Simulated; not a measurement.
What HF and r²SCAN cost for C4H8FNO

C4H8FNO (SMILES CC(=N)COCF) has 15 atoms, and is taken here as neutral and with spin multiplicity 1. A run at the r²SCAN-D4/def2-SVP level (138 basis functions) finished in 1.8 s, on 4 threads of an Arm Neoverse V1. Every run below took under ten seconds.

Neighbour distances include: C–F 1.38 Å, C–O 1.37 to 1.43 Å, C–N 1.26 Å, C–C 1.49 to 1.52 Å. Single points, computed with an electronic-structure code. Each run used 4 threads of an Arm Neoverse V1.

Method     Basis                     Energy (hartree)  Wall time  Notes
r²SCAN-D4  def2-SVP (138 functions)  −386.52894        1.8 s      no search from other starts
HF         STO-3G (43 functions)     −379.85606        0.18 s

No cost ratio is given, since the runs differ in settings.

The r²SCAN-D4/def2-SVP run was launched with:
    dft run input.yaml --threads 4 --pin off --max-ram 7830MiB --events-out events.jsonl --progress --plain --runs-dir runs

Each time is the wall time of a single run on a host shared with other jobs, which makes it rough. The times of the program are those of a development build of December 2026. Unless noted, its times include a search for a lower state from other starts. Results belong to these settings; their convergence is not shown here.
